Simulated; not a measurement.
# LuW2 at 2 levels of theory: results, times and hardware

The system is a crystal of composition LuW2. A run at the r²SCAN level (6 atoms, 8×8×8 k mesh) needed 36 s, on 4 threads of an Arm Neoverse V1.

Cell: 6 atoms, space group Fd-3m, edges of 5.485 Å, angles of 60°, 19.45 Å³ per atom. Single points with forces and stress, computed with an electronic-structure code. Settings: no spin polarisation. Each one ran with 4 threads of an Arm Neoverse V1.

| Method | Basis | k mesh | Gap (eV) | Pressure (GPa) | Wall time | Notes |
| --- | --- | --- | --- | --- | --- | --- |
| PBE | PAW, 420 eV | 4×4×4 | none | −0.4 | 2.0 s |  |
| r²SCAN | PAW, 500 eV | 8×8×8 | none | −2.4 | 36 s | also bands on a path, DOS, Bader charges and populations |

No ratio is drawn from the two times, since the runs differ in settings.

The r²SCAN run was launched with `dft run input.yaml --threads 4 --pin off --max-ram 8192MiB --backend cpu --events-out ev --progress --plain --runs-dir out`.

Times are wall-clock times, each measured once on a host shared with other jobs, which makes it rough. The program was a development build of December 2026, and later builds may differ in speed. The results hold for the settings shown, and need not be converged.
